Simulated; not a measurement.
What PBE and CCSD(T) cost for CuPNH5

CuPNH5 has 8 atoms, and is taken here as neutral and with spin multiplicity 1. A run at the CCSD(T)/def2-TZVPP level (207 basis functions) took 79 s, on 4 threads of an Arm Neoverse N1, building on an earlier run. Every run below took under five minutes.

Neighbour distances: Cu–P 2.14 Å, Cu–N 1.83 Å, P–H 1.42 to 1.43 Å, N–H 1.02 Å. Single points, computed with an electronic-structure code. Settings: no search from other starts. Hardware for each run: 4 threads of an Arm Neoverse N1.

Method     Basis                       Energy (hartree)  Correlation energy (hartree)  HOMO–LUMO gap (eV)  Wall time  Notes
LDA        def2-TZVP (143 functions)   −2035.18311       –                             2.83                0.95 s     started from an earlier run
PBE-D4     def2-TZVP (143 functions)   −2039.21952       –                             2.80                1.6 s      started from an earlier run
r²SCAN-D4  def2-TZVP (143 functions)   −2039.61602       –                             3.17                3.7 s      started from an earlier run
HF         STO-3G (37 functions)       −2013.66568       –                             7.06                0.75 s
B3LYP-D4   def2-TZVP (143 functions)   −2039.76451       –                             4.30                2.4 s      started from an earlier run
HSE06-D4   def2-TZVP (143 functions)   −2039.22598       –                             3.94                2.5 s      started from an earlier run
PBE0-D4    def2-TZVP (143 functions)   −2039.23971       –                             4.71                2.5 s      started from an earlier run
MP2        def2-TZVP (143 functions)   −2037.89723       −0.85848                      –                   1.8 s      15 frozen orbitals; started from an earlier run
RPA@PBE    def2-TZVP (143 functions)   −2038.18651       −1.22590                      –                   3.4 s      15 frozen orbitals; started from an earlier run
CCSD(T)    def2-TZVPP (207 functions)  −2037.98769       −0.94407                      –                   79 s       15 frozen orbitals; started from an earlier run

No ratio to PBE-D4/def2-TZVP is drawn for the higher levels, because of different settings or a start from an earlier run.

The CCSD(T)/def2-TZVPP run was launched with:
    dft run in.yaml --threads 4 --pin off --events-out ev --progress --plain --max-ram 3916MiB

Each time is the wall time of a single run on a shared host, where other jobs can slow it. The times of the program are those of a development build of December 2026. Results belong to these settings; their convergence is not shown here.
